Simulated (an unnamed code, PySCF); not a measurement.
# How long does CCSD(T) take for TaNH2F4?

TaNH2F4 has 8 atoms, and is taken here as neutral and with spin multiplicity 1. A run at the CCSD(T)/def2-SVP level (112 basis functions) needed 3.0 min in PySCF, on 2 threads of an Intel Xeon Platinum 8488C (Sapphire Rapids).

Neighbour distances: Ta–F 1.86 to 1.88 Å, Ta–N 1.95 Å, N–H 1.01 Å. Single points, computed with PySCF 2.14.0. Settings: density fitting; core potential. Hardware for each run: 2 threads of an Intel Xeon Platinum 8488C (Sapphire Rapids).

| Method | Basis | Energy (hartree) | Correlation energy (hartree) | HOMO–LUMO gap (eV) | Dipole (D) | Wall time | Notes |
| --- | --- | --- | --- | --- | --- | --- | --- |
| PBE-D4 | def2-TZVPP (239 functions) | −512.49998 | – | 4.37 | 2.36 | 16 s |  |
| SVWN5 | def2-TZVPP (239 functions) | −509.83776 | – | 4.32 | 2.48 | 12 s |  |
| r²SCAN-D4 | def2-TZVPP (239 functions) | −512.74875 | – | 4.86 | 2.40 | 27 s |  |
| B3LYP-D4 | def2-TZVPP (239 functions) | −512.92793 | – | 6.23 | 2.45 | 13 s |  |
| PBE0-D4 | def2-TZVPP (239 functions) | −512.44182 | – | 6.74 | 2.45 | 14 s |  |
| ωB97M-V | def2-TZVPP (239 functions) | −512.69703 | – | 11.39 | 2.38 | 66 s |  |
| B2PLYP | def2-TZVPP (239 functions) | −512.53129 | – | – | – | 15 s | 6 frozen orbitals |
| MP2 | def2-TZVPP (239 functions) | −511.88965 | −1.58962 | – | – | 6.0 s | 6 frozen orbitals |
| CCSD(T) | def2-SVP (112 functions) | −510.91697 | −1.22509 | – | – | 3.0 min | 6 frozen orbitals |

With matching settings and hardware, ωB97M-V/def2-TZVPP took about 4.2 times as long as PBE-D4/def2-TZVPP, B2PLYP/def2-TZVPP about as long and MP2/def2-TZVPP about 0.38 times. A ratio under one can come from fewer iterations or a quieter host. No ratio to PBE-D4/def2-TZVPP is drawn for CCSD(T)/def2-SVP, since the runs differ in settings.

Neighbour distances at the start: Ta–F 1.93 Å, Ta–N 2.16 Å, N–H 1.06 Å. Geometry optimisations, computed with the unnamed code. Settings: def2-SVP (112 functions); core potential.

| Method | Energy (hartree) | Dipole (D) |
| --- | --- | --- |
| PBE | −511.91669 | 2.60 |
| HF | −509.69243 | 3.00 |
| PBE0-D4 | −511.85858 | 2.68 |

No ratio to PBE is drawn for PBE0-D4, since the runs differ in hardware.

The CCSD(T)/def2-SVP run was launched with `python input.py`.

Times are wall-clock times, each measured once on a host shared with other jobs, which makes it rough. The unnamed code was a development build of December 2026. Results belong to these settings; their convergence is not shown here.
